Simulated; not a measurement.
# The cost of calculations on C4H8BrF

C4H8BrF (SMILES CC(Br)CCF) has 14 atoms, and is taken here as neutral and with spin multiplicity 1. A run at the CCSD(T)/def2-SVP level (142 basis functions) took 28 s, on 4 threads of an Arm Neoverse V2. Every run below took under a minute.

Neighbour distances: C–Br 2.00 Å, C–F 1.39 Å, C–C 1.52 to 1.53 Å, C–H 1.10 to 1.11 Å. Single points, computed with an electronic-structure code. Each run used 4 threads of an Arm Neoverse V2.

| Method | Basis | Energy (hartree) | Correlation energy (hartree) | Wall time | Notes |
| --- | --- | --- | --- | --- | --- |
| MP2 | def2-TZVPP (315 functions) | −2829.31042 | −1.22279 | 7.2 s | 14 frozen orbitals |
| CCSD(T) | def2-SVP (142 functions) | −2828.54485 | −1.06838 | 28 s | 14 frozen orbitals |

No cost ratio is given, since the runs differ in settings.

Another geometry was used too. Neighbour distances: C–Br 1.98 Å, C–F 1.37 Å, C–C 1.51 to 1.52 Å, C–H 1.09 to 1.10 Å. Single point, run with an electronic-structure code. Settings: def2-SVP (142 functions); no search from other starts. r²SCAN-D4 took 1.6 s on 4 threads of an Arm Neoverse V2. Result: energy −2830.58861 hartree.

The CCSD(T)/def2-SVP run was launched with `dft run input.yaml --threads 4 --pin off --max-ram 7830MiB --events-out events.jsonl --progress --plain --runs-dir runs`.

Times are wall-clock times, each measured once on a shared host, where other jobs can slow it. The program was a development build of December 2026, and later builds may differ in speed. Unless noted, its times include a search for a lower state from other starts. Results belong to these settings; their convergence is not shown here.
